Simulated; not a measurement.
# The cost of calculations on CHAlFO

CHAlFO (SMILES O=[C-][AlH][F]) has 5 atoms, and is taken here with a charge of −1 and with spin multiplicity 3, which need not be its ground state. A run at the CCSD(T)/def2-SVPD level (98 basis functions) needed 76 s, on 1 thread of an Intel Xeon at 2.5 GHz (Skylake/Cascade Lake).

Neighbour distances: Al–F 1.75 Å, Al–C 1.91 Å, C–O 1.21 Å, Al–H 1.60 Å. Single points, computed with an electronic-structure code. Settings: unrestricted. Each one ran with 1 thread of an Intel Xeon at 2.5 GHz (Skylake/Cascade Lake).
- PBE0 (def2-TZVPD, 169 functions; also forces): 25 s; energy −456.02359 hartree
- MP2 (def2-TZVPPD, 182 functions; 8 frozen orbitals): 35 s; energy −455.51736 hartree, correlation energy −0.70190 hartree
- CCSD(T) (def2-SVPD, 98 functions; 8 frozen orbitals): 76 s; energy −455.09292 hartree, correlation energy −0.61161 hartree

No ratio to PBE0/def2-TZVPD is drawn for MP2/def2-TZVPPD or CCSD(T)/def2-SVPD, since the runs differ in settings. The highest filled level lies above zero in at least one run, where the extra charge is then held only by the finite basis.

The CCSD(T)/def2-SVPD run was launched with `dft run input.yaml --threads 1 --pin off --max-ram 2610MiB --events-out events.jsonl --progress --plain --runs-dir runs`.

Each time is the wall time of a single run on a host shared with other jobs, which makes it rough. The program was a development build of December 2026, and later builds may differ in speed. Unless noted, its times include a search for a lower state from other starts. Results belong to these settings; their convergence is not shown here.
